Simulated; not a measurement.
What PBE and CCSD(T) cost for AlSi2NH8O2

AlSi2NH8O2 (SMILES [NH2][Al]([O][SiH3])[O][SiH3]) has 14 atoms, and is taken here as neutral and with spin multiplicity 1. A run at the CCSD(T)/def2-TZVPP level (331 basis functions) needed 15 min, on 4 threads of an Intel Xeon Platinum 8375C (Ice Lake).

Neighbour distances include: Si–O 1.62 Å, Al–O 1.68 Å, Al–N 1.75 Å, Si–H 1.49 Å. Single points, computed with an electronic-structure code. Hardware for each run: 4 threads of an Intel Xeon Platinum 8375C (Ice Lake).

Method        Basis                       Energy (hartree)  Correlation energy (hartree)  HOMO–LUMO gap (eV)  Dipole (D)  Wall time  Notes
LDA           def2-TZVPP (331 functions)  −1026.83427       –                             4.71                –           3.9 s
revPBE-D4     def2-TZVPP (331 functions)  −1031.55671       –                             4.85                –           5.5 s
B97M-V        def2-TZVPP (331 functions)  −1031.53038       –                             5.22                –           16 s
r²SCAN-D4     def2-TZVPP (331 functions)  −1031.61002       –                             5.51                1.64        9.5 s      also forces
CAM-B3LYP-D4  def2-TZVPP (331 functions)  −1031.75750       –                             9.36                –           12 s
HSE06-D4      def2-TZVPP (331 functions)  −1031.17463       –                             6.25                –           12 s
PBE0-D4       def2-TZVPP (331 functions)  −1031.20468       –                             7.03                –           8.5 s
PBE-QIDH      def2-TZVPP (331 functions)  −1030.92232       –                             –                   –           11 s       18 frozen orbitals
MP2           def2-QZVPP (621 functions)  −1030.13349       −1.08287                      –                   –           50 s       18 frozen orbitals
RPA@PBE       def2-TZVPP (331 functions)  −1030.60693       −1.67519                      –                   –           9.0 s      18 frozen orbitals
CCSD(T)       def2-TZVPP (331 functions)  −1030.10502       −1.09196                      –                   –           15 min     18 frozen orbitals

At the same numerical settings on the same kind of machine, PBE-QIDH/def2-TZVPP took about 2.7 times as long as LDA/def2-TZVPP, RPA@PBE/def2-TZVPP about 2.3 times and CCSD(T)/def2-TZVPP about 240 times. No ratio to LDA/def2-TZVPP is drawn for r²SCAN-D4/def2-TZVPP or MP2/def2-QZVPP, since the runs differ in settings.

Neighbour distances at the start include: Si–O 1.68 Å, Al–O 1.78 Å, Al–N 1.92 Å, Si–H 1.46 Å. Geometry optimisations, computed with an electronic-structure code.

Method   Basis                  Energy (hartree)  Dipole (D)  Wall time  Hardware
PBE      6-31G (82 functions)   −1030.74604       0.79        86 s       1 thread, Arm Neoverse V1
r²SCAN   STO-3G (50 functions)  −1018.97330       1.41        2.5 min    1 thread, AMD EPYC 7R43 (Zen 3)
PBE0-D4  6-31G (82 functions)   −1030.84215       0.70        92 s       1 thread, Arm Neoverse V1

No ratio to PBE/6-31G is drawn for r²SCAN/STO-3G or PBE0-D4/6-31G, because of different hardware or settings or possibly different numbers of steps.

The CCSD(T)/def2-TZVPP run was launched with:
    dft run in.yaml --threads 4 --pin off --events-out ev --progress --plain --max-ram 11315MiB

Each time is the wall time of a single run on a shared host, where other jobs can slow it. The program was a development build of December 2026, and later builds may differ in speed. Unless noted, its times include a search for a lower state from other starts. The results hold for the settings shown, and need not be converged.
